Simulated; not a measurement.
# What PBE and PBE-QIDH cost for Li8

Li8 has 8 atoms, and is taken here with a charge of −1 and with spin multiplicity 2. A run at the PBE-QIDH/def2-TZVPD level (136 basis functions) took 11 s, on 4 threads of an Arm Neoverse V2, building on an earlier run. Every run below took under a minute.

Neighbour distances: Li–Li 2.85 to 3.10 Å. Single points, run with an electronic-structure code. Settings: def2-TZVPD (136 functions); unrestricted; no search from other starts; started from an earlier run. Hardware for each run: 4 threads of an Arm Neoverse V2.

| Method | Energy (hartree) | Wall time | Notes |
| --- | --- | --- | --- |
| PBE | −60.00232 | 3.2 s | also forces |
| r²SCAN | −60.13191 | 15 s |  |
| BHLYP | −60.12350 | 7.0 s |  |
| PBE0 | −60.03025 | 5.5 s |  |
| PBE-QIDH | −60.03570 | 11 s | no frozen orbitals |

No ratio to PBE is drawn for the higher levels, since the runs differ in settings. The highest filled level lies above zero in at least one run, where the extra charge is then held only by the finite basis. ⟨S²⟩ of the unrestricted determinant reaches 1.23, against 0.75 for a pure spin state.

The PBE-QIDH run was launched with `dft run in.yaml --threads 4 --pin off --events-out ev --progress --plain --max-ram 3916MiB`.

Times are wall-clock times, each measured once on a shared host, where other jobs can slow it. The times of the program are those of a development build of December 2026. Results belong to these settings; their convergence is not shown here.
